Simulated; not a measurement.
Timings for Si2H3OCl2F: LDA, CCSD(T) and more

Si2H3OCl2F (SMILES F[SiH](Cl)O[SiH2]Cl) has 9 atoms, and is taken here as neutral and with spin multiplicity 1. A run at the CCSD(T)/def2-TZVPP level (272 basis functions) took 5.2 min, on 4 threads of an Arm Neoverse V1.

Neighbour distances: Si–Cl 2.03 to 2.05 Å, Si–F 1.58 Å, Si–O 1.61 to 1.63 Å, Si–H 1.47 to 1.48 Å. Single points, run with an electronic-structure code. Each one ran with 4 threads of an Arm Neoverse V1.

Method     Basis                        Energy (hartree)  Correlation energy (hartree)  HOMO–LUMO gap (eV)  Dipole (D)  Wall time  Notes
LDA        def2-TZVPP (272 functions)   −1670.18811       –                             6.75                –           1.8 s
revPBE-D4  def2-TZVPP (272 functions)   −1676.32006       –                             7.06                –           2.9 s
B97M-V     def2-TZVPP (272 functions)   −1676.21875       –                             7.64                –           11 s
r²SCAN-D4  def2-TZVPP (272 functions)   −1676.47798       –                             7.74                0.81        7.0 s      also forces
HSE06-D4   def2-TZVPP (272 functions)   −1675.90907       –                             8.46                –           6.0 s
LC-ωPBE    def2-TZVPP (272 functions)   −1676.12879       –                             14.24               –           3.7 s
PBE0-D4    def2-TZVPP (272 functions)   −1675.94531       –                             9.25                –           5.5 s
PBE-QIDH   def2-TZVPP (272 functions)   −1675.58911       –                             –                   –           8.5 s      22 frozen orbitals
MP2        aug-cc-pVTZ (361 functions)  −1674.69804       −1.34921                      –                   –           3.2 min    no frozen orbitals; also forces
RPA@PBE    def2-TZVPP (272 functions)   −1675.01230       −1.75488                      –                   –           7.5 s      22 frozen orbitals
CCSD(T)    def2-TZVPP (272 functions)   −1674.52216       −1.18240                      –                   –           5.2 min    22 frozen orbitals

On like hardware and at like settings, PBE-QIDH/def2-TZVPP took about 4.7 times as long as LDA/def2-TZVPP, RPA@PBE/def2-TZVPP about 4.2 times and CCSD(T)/def2-TZVPP about 170 times. No ratio to LDA/def2-TZVPP is drawn for r²SCAN-D4/def2-TZVPP or MP2/aug-cc-pVTZ, since the runs differ in settings.

The CCSD(T)/def2-TZVPP run was launched with:
    dft run in.yaml --threads 4 --pin off --events-out ev --progress --plain --max-ram 10444MiB

Each time is the wall time of a single run on a host shared with other jobs, which makes it rough. The program was a development build of December 2026, and later builds may differ in speed. Unless noted, its times include a search for a lower state from other starts. Results belong to these settings; their convergence is not shown here.
